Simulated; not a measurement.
# What BLYP and CCSD(T) cost for C2H4ClFO

C2H4ClFO (SMILES CC(O)(F)Cl) has 9 atoms, and is taken here as neutral and with spin multiplicity 1. A run at the CCSD(T)/def2-TZVPP level (222 basis functions) finished in 1.8 min, on 4 threads of an Arm Neoverse V1. Every run below took under five minutes.

Neighbour distances include: C–Cl 1.82 Å, C–F 1.37 Å, C–O 1.35 Å, C–C 1.50 Å. Single points, computed with an electronic-structure code. Hardware for each run: 4 threads of an Arm Neoverse V1.

| Method | Basis | Energy (hartree) | Correlation energy (hartree) | HOMO–LUMO gap (eV) | Dipole (D) | Wall time | Notes |
| --- | --- | --- | --- | --- | --- | --- | --- |
| BLYP-D4 | def2-TZVPP (222 functions) | −713.97362 | – | 6.54 | – | 1.6 s |  |
| revPBE-D4 | def2-TZVPP (222 functions) | −713.87749 | – | 6.65 | – | 1.6 s |  |
| B97M-V | def2-TZVPP (222 functions) | −713.84650 | – | 7.47 | – | 8.0 s |  |
| r²SCAN-D4 | def2-TZVPP (222 functions) | −713.87247 | – | 7.29 | 1.05 | 4.0 s | also forces |
| HSE06-D4 | def2-TZVPP (222 functions) | −713.58988 | – | 8.49 | – | 2.4 s |  |
| PBE0-D4 | def2-TZVPP (222 functions) | −713.60977 | – | 9.29 | – | 2.3 s |  |
| r²SCANh-D4 | def2-TZVPP (222 functions) | −713.85723 | – | 8.27 | – | 3.9 s |  |
| PBE-QIDH | def2-TZVPP (222 functions) | −713.48796 | – | – | – | 4.4 s | 9 frozen orbitals |
| MP2 | def2-QZVPP (418 functions) | −713.12522 | −1.10510 | – | – | 16 s | 9 frozen orbitals |
| RPA@PBE | def2-TZVPP (222 functions) | −713.53668 | −1.60015 | – | – | 4.2 s | 9 frozen orbitals |
| CCSD(T) | def2-TZVPP (222 functions) | −713.08765 | −1.09154 | – | – | 1.8 min | 9 frozen orbitals |

On like hardware and at like settings, PBE-QIDH/def2-TZVPP took about 2.6 times as long as BLYP-D4/def2-TZVPP, RPA@PBE/def2-TZVPP about 2.5 times and CCSD(T)/def2-TZVPP about 65 times. No ratio to BLYP-D4/def2-TZVPP is drawn for r²SCAN-D4/def2-TZVPP or MP2/def2-QZVPP, since the runs differ in settings.

The CCSD(T)/def2-TZVPP run was launched with `dft run in.yaml --threads 4 --pin off --events-out ev --progress --plain --max-ram 10444MiB`.

Times are wall-clock times, each measured once on a host shared with other jobs, which makes it rough. The program was a development build of December 2026, and later builds may differ in speed. Unless noted, its times include a search for a lower state from other starts. The results hold for the settings shown, and need not be converged.
